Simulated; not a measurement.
# What PBE and CCSD(T) cost for BSiH4O

BSiH4O (SMILES [O]B[SiH3]) has 7 atoms, and is taken here as neutral and with spin multiplicity 2. A run at the CCSD(T)/def2-TZVPP level (160 basis functions) took 25 s, on 2 threads of an Intel Xeon 6975P-C (Granite Rapids).

Neighbour distances: B–Si 2.11 Å, B–O 1.25 Å, Si–H 1.48 to 1.49 Å, B–H 1.21 Å. Single points, computed with an electronic-structure code. Settings: def2-TZVPP (160 functions); unrestricted. Each run used 2 threads of an Intel Xeon 6975P-C (Granite Rapids).
- PBE-D4: 1.1 s; energy −391.72646 hartree
- r²SCAN-D4: 2.1 s; energy −391.91753 hartree
- B3LYP-D4: 1.7 s; energy −392.03669 hartree
- PBE0-D4: 1.6 s; energy −391.75564 hartree
- ωB97M-V: 3.9 s; energy −391.92646 hartree
- CCSD(T) (7 frozen orbitals): 25 s; energy −391.34377 hartree, correlation energy −0.49999 hartree

No ratio to PBE-D4 is drawn for the higher levels, because of different settings or searches for a lower state.

The CCSD(T) run was launched with `dft run in.yaml --threads 2 --pin off --events-out ev --progress --plain --max-ram 4352MiB`.

Each time is the wall time of a single run on a shared host, where other jobs can slow it. The program was a development build of December 2026, and later builds may differ in speed. Unless noted, its times include a search for a lower state from other starts. Results belong to these settings; their convergence is not shown here.
